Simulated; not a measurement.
What HF and r²SCAN cost for CH6FSi2

CH6FSi2 (SMILES C[Si-](F)[SiH3]) has 10 atoms, and is taken here with a charge of −1 and with spin multiplicity 1. A run at the r²SCAN-D4/def2-SVPD level (139 basis functions) took 2.6 s, on 2 threads of an Arm Neoverse V2. Every run below took under ten seconds.

Neighbour distances include: Si–Si 2.25 Å, Si–F 1.73 Å, Si–C 1.94 Å, Si–H 1.50 Å. Single points, run with an electronic-structure code. Each run used 2 threads of an Arm Neoverse V2.

Method     Basis                      Energy (hartree)  Wall time  Notes
r²SCAN-D4  def2-SVPD (139 functions)  −720.20402        2.6 s      no search from other starts
HF         STO-3G (34 functions)      −709.98691        0.12 s

No cost ratio is given, since the runs differ in settings.

The r²SCAN-D4/def2-SVPD run was launched with:
    dft run input.yaml --threads 2 --pin off --max-ram 4350MiB --events-out events.jsonl --progress --plain --runs-dir runs

Times are wall-clock times, each measured once on a shared host, where other jobs can slow it. The times of the program are those of a development build of December 2026. Unless noted, its times include a search for a lower state from other starts. The results hold for the settings shown, and need not be converged.
